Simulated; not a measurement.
# How long does r²SCAN take for C2H8InS?

C2H8InS (SMILES CC[SH+][InH2]) has 12 atoms, and is taken here with a charge of +1 and with spin multiplicity 1. A run at the r²SCAN-D4/def2-SVP level (112 basis functions) took 2.5 s, on 2 threads of an Intel Xeon Platinum 8259CL (Cascade Lake). Every run below took under ten seconds.

Neighbour distances include: In–S 2.64 Å, C–S 1.85 Å, C–C 1.51 Å, In–H 1.71 to 1.72 Å. Single points, computed with an electronic-structure code. Hardware for each run: 2 threads of an Intel Xeon Platinum 8259CL (Cascade Lake).

| Method | Basis | Energy (hartree) | HOMO–LUMO gap (eV) | Wall time | Notes |
| --- | --- | --- | --- | --- | --- |
| r²SCAN-D4 | def2-SVP (112 functions) | −668.89029 | 5.21 | 2.5 s | no search from other starts; core potential |
| HF | STO-3G (54 functions) | −6155.40207 | – | 0.74 s |  |

No ratio is drawn from the two times, since the runs differ in settings.

The r²SCAN-D4/def2-SVP run was launched with `dft run input.yaml --threads 2 --pin off --max-ram 4350MiB --events-out events.jsonl --progress --plain --runs-dir runs`.

Times are wall-clock times, each measured once on a shared host, where other jobs can slow it. The times of the program are those of a development build of December 2026. Unless noted, its times include a search for a lower state from other starts. Results belong to these settings; their convergence is not shown here.
